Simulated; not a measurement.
The cost of calculations on Si49C48

The system is a supercell of composition Si49C48 with a charge of +2 per cell. A run at the HSE06 level (97 atoms, 1×1×1 shifted k mesh) took 15 s, on one NVIDIA GB200 GPU and 8 threads of an Arm Neoverse V2. Every run below took under a minute.

Cell: 97 atoms, edges of 9.234, 10.663 and 10.076 Å, angles of 90°, 10.23 Å³ per atom. Single points with forces, populations and analysis of states, run with an electronic-structure code. Settings: a 1×1×1 shifted k mesh; no spin polarisation; symmetry off. Each run used one NVIDIA GB200 GPU and 8 threads of an Arm Neoverse V2.

Method  Basis        Gap (eV)  Largest force (eV/Å)  Wall time
r²SCAN  PAW, 500 eV  1.57      0.255                 3.4 s
HSE06   PAW, 420 eV  –         0.277                 15 s

No cost ratio is given, since the runs differ in settings. At one k point in this cell, the results of HSE06 may be off.

The HSE06 run was launched with:
    dft run in.yaml --threads 8 --pin off --max-ram 118750MiB --runs-dir r --events-out ev --progress --plain --backend cuda --devices 0, --max-vram 170GiB

Each time is the wall time of a single run on a host shared with other jobs, which makes it rough. Other jobs may have used the GPU too. The times of the program are those of a development build of December 2026. Gaps lie between the cell's highest filled and lowest empty level on the k mesh. The results hold for the settings shown, and need not be converged.
